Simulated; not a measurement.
# What PBE and MP2 cost for C4Ga

C4Ga has 5 atoms, and is taken here with a charge of −1 and with spin multiplicity 3, which need not be its ground state. A run at the MP2/def2-TZVPD level (202 basis functions) took 27 s, on 4 threads of an AMD EPYC 9R45 (Zen 5), building on an earlier run.

Neighbour distances: Ga–C 1.99 Å, C–C 1.29 to 1.32 Å. Single points, computed with an electronic-structure code. Settings: unrestricted; no search from other starts. Each run used 4 threads of an AMD EPYC 9R45 (Zen 5).

| Method | Basis | Energy (hartree) | Correlation energy (hartree) | Wall time | Notes |
| --- | --- | --- | --- | --- | --- |
| LDA | def2-TZVPD (202 functions) | −2072.71242 | – | 2.8 s | started from an earlier run |
| PBE-D4 | def2-TZVPD (202 functions) | −2076.67099 | – | 5.5 s | started from an earlier run |
| r²SCAN-D4 | def2-TZVPD (202 functions) | −2077.04620 | – | 21 s | started from an earlier run |
| HF | STO-3G (38 functions) | −2050.32376 | – | 0.65 s |  |
| PBE0-D4 | def2-TZVPD (202 functions) | −2076.69780 | – | 6.0 s | started from an earlier run |
| B2PLYP | def2-TZVPD (202 functions) | −2076.64610 | – | 1.9 min | 13 frozen orbitals; started from an earlier run |
| MP2 | def2-TZVPD (202 functions) | −2075.31941 | −0.73834 | 27 s | 13 frozen orbitals; started from an earlier run |

No ratio to PBE-D4/def2-TZVPD is drawn for the higher levels, because of a start from an earlier run. The highest filled level lies above zero in at least one run, where the extra charge is then held only by the finite basis. ⟨S²⟩ of the unrestricted determinant reaches 3.66, against 2.00 for a pure spin state.

The MP2/def2-TZVPD run was launched with `dft run in.yaml --threads 4 --pin off --events-out ev --progress --plain --max-ram 4787MiB`.

Each time is the wall time of a single run on a host shared with other jobs, which makes it rough. The times of the program are those of a development build of December 2026. The results hold for the settings shown, and need not be converged.
